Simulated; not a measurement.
# How long does PBE0 take for C6H9NO?

C6H9NO (SMILES C#CCCNC(C)=O) has 17 atoms, and is taken here as neutral and with spin multiplicity 3, which need not be its ground state. A run at the PBE0/def2-SVPD level (235 basis functions) needed 49 s, on 2 threads of an Intel Xeon at 2.7 GHz. Every run below took under a minute.

Neighbour distances include: C–O 1.23 Å, C–N 1.38 to 1.45 Å, C–C 1.22 to 1.55 Å, N–H 1.02 Å. Single point, run with an electronic-structure code. Settings: def2-SVPD (235 functions); unrestricted. PBE0 took 49 s on 2 threads of an Intel Xeon at 2.7 GHz. Result: energy −363.12420 hartree.

Another geometry was used too. Neighbour distances include: C–O 1.21 Å, C–N 1.35 to 1.44 Å, C–C 1.20 to 1.54 Å, N–H 1.01 Å. Single point, run with an electronic-structure code. Settings: def2-SVP (157 functions); unrestricted; no search from other starts. r²SCAN-D4 took 6.6 s on 2 threads of an Intel Xeon at 2.7 GHz. Result: energy −363.30738 hartree.

The PBE0/def2-SVPD run was launched with `dft run input.yaml --threads 2 --pin off --max-ram 5220MiB --events-out events.jsonl --progress --plain --runs-dir runs`.

Times are wall-clock times, each measured once on a shared host, where other jobs can slow it. The times of the program are those of a development build of December 2026. Unless noted, its times include a search for a lower state from other starts. Results belong to these settings; their convergence is not shown here.
